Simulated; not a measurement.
# What PBE and CCSD(T) cost for C2H3F2

C2H3F2 (SMILES C[C+](F)F) has 7 atoms, and is taken here with a charge of +1 and with spin multiplicity 1. A run at the CCSD(T)/def2-QZVPP level (314 basis functions) needed 19 min, on 4 threads of an Intel Xeon at 2.5 GHz (Skylake/Cascade Lake).

Neighbour distances: C–F 1.25 Å, C–C 1.44 Å, C–H 1.09 to 1.11 Å. Single points, computed with an electronic-structure code. Each one ran with 4 threads of an Intel Xeon at 2.5 GHz (Skylake/Cascade Lake).

| Method | Basis | Energy (hartree) | Correlation energy (hartree) | Wall time | Notes |
| --- | --- | --- | --- | --- | --- |
| LDA | def2-TZVPP | −275.49065 | – | 1.2 s |  |
| PBE-D4 | def2-TZVPP | −277.19674 | – | 1.6 s |  |
| r²SCAN-D4 | def2-TZVPP | −277.35628 | – | 2.6 s |  |
| B3LYP-D4 | def2-TZVPP | −277.48576 | – | 2.5 s |  |
| PBE0-D4 | def2-SVP (71 functions) | −276.87005 | – | 0.95 s |  |
| ωB97M-V | def2-TZVPP | −277.39744 | – | 4.9 s |  |
| B2PLYP | def2-TZVPP | −277.30384 | – | 3.6 s | 4 frozen orbitals |
| CCSD(T) | def2-TZVPP | −277.00923 | −0.84499 | 29 s | 4 frozen orbitals |
| CCSD(T) | def2-QZVPP (314 functions) | −277.08490 | −0.90815 | 19 min | 4 frozen orbitals |

At the same numerical settings on the same kind of machine, ωB97M-V/def2-TZVPP took about 3.1 times as long as PBE-D4/def2-TZVPP, B2PLYP/def2-TZVPP about 2.3 times and CCSD(T)/def2-TZVPP about 18 times. No ratio to PBE-D4/def2-TZVPP is drawn for PBE0-D4/def2-SVP or CCSD(T)/def2-QZVPP, since the runs differ in settings.

Another geometry was used too. Neighbour distances: C–F 1.25 Å, C–C 1.45 Å, C–H 1.10 to 1.11 Å. Single points, computed with an electronic-structure code. Settings: def2-TZVP (142 functions). Hardware for each run: 1 thread of an Arm Neoverse V2.

| Method | Energy (hartree) | Correlation energy (hartree) | Wall time | Notes |
| --- | --- | --- | --- | --- |
| PBE | −277.19359 | – | 1.7 s |  |
| HF | −276.16249 | – | 0.99 s |  |
| MP2 | −276.95462 | −0.79213 | 1.7 s | 4 frozen orbitals |

On like hardware and at like settings, MP2 took about as long as PBE.

The CCSD(T)/def2-QZVPP run was launched with `dft run input.yaml --threads 4 --pin off --max-ram 10240MiB --backend cpu --events-out ev --progress --plain --runs-dir out`.

Times are wall-clock times, each measured once on a host shared with other jobs, which makes it rough. The times of the program are those of a development build of December 2026. Unless noted, its times include a search for a lower state from other starts. The results hold for the settings shown, and need not be converged.
